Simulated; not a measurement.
# What BLYP and CCSD(T) cost for C2H9BSe

C2H9BSe (SMILES C[BH-](C)[SeH2+]) has 13 atoms, and is taken here as neutral and with spin multiplicity 1. A run at the CCSD(T)/def2-TZVPP level (267 basis functions) finished in 4.9 min, on 4 threads of an Arm Neoverse V1.

Neighbour distances include: B–Se 2.28 Å, B–C 1.59 to 1.60 Å, Se–H 1.47 Å, C–H 1.09 to 1.10 Å. Single points, run with an electronic-structure code. Hardware for each run: 4 threads of an Arm Neoverse V1.

| Method | Basis | Energy (hartree) | Correlation energy (hartree) | HOMO–LUMO gap (eV) | Dipole (D) | Wall time | Notes |
| --- | --- | --- | --- | --- | --- | --- | --- |
| BLYP-D4 | def2-TZVPP (267 functions) | −2508.04005 | – | 5.18 | – | 2.7 s |  |
| revPBE-D4 | def2-TZVPP (267 functions) | −2507.85826 | – | 5.21 | – | 2.5 s |  |
| B97M-V | def2-TZVPP (267 functions) | −2507.63877 | – | 5.71 | – | 12 s |  |
| r²SCAN-D4 | def2-TZVPP (267 functions) | −2507.98124 | – | 5.72 | 2.75 | 6.5 s | also forces |
| HSE06-D4 | def2-TZVPP (267 functions) | −2507.63944 | – | 6.57 | – | 4.3 s |  |
| PBE0-D4 | def2-TZVPP (267 functions) | −2507.64477 | – | 7.35 | – | 3.8 s |  |
| ωB97X-V | def2-TZVPP (267 functions) | −2507.81233 | – | 11.77 | – | 9.5 s |  |
| B2PLYP | def2-TZVPP (267 functions) | −2507.56901 | – | – | – | 7.0 s | 12 frozen orbitals |
| MP2 | def2-QZVPP (530 functions) | −2506.68346 | −1.10797 | – | – | 33 s | 12 frozen orbitals |
| RPA@PBE | def2-TZVPP (267 functions) | −2506.77993 | −1.30566 | – | – | 7.5 s | 12 frozen orbitals |
| CCSD(T) | def2-TZVPP (267 functions) | −2506.37871 | −0.85594 | – | – | 4.9 min | 12 frozen orbitals |

At the same numerical settings on the same kind of machine, B2PLYP/def2-TZVPP took about 2.6 times as long as BLYP-D4/def2-TZVPP, RPA@PBE/def2-TZVPP about 2.8 times and CCSD(T)/def2-TZVPP about 110 times. No ratio to BLYP-D4/def2-TZVPP is drawn for r²SCAN-D4/def2-TZVPP or MP2/def2-QZVPP, since the runs differ in settings.

The CCSD(T)/def2-TZVPP run was launched with `dft run in.yaml --threads 4 --pin off --events-out ev --progress --plain --max-ram 10444MiB`.

Times are wall-clock times, each measured once on a host shared with other jobs, which makes it rough. The program was a development build of December 2026, and later builds may differ in speed. Unless noted, its times include a search for a lower state from other starts. Results belong to these settings; their convergence is not shown here.
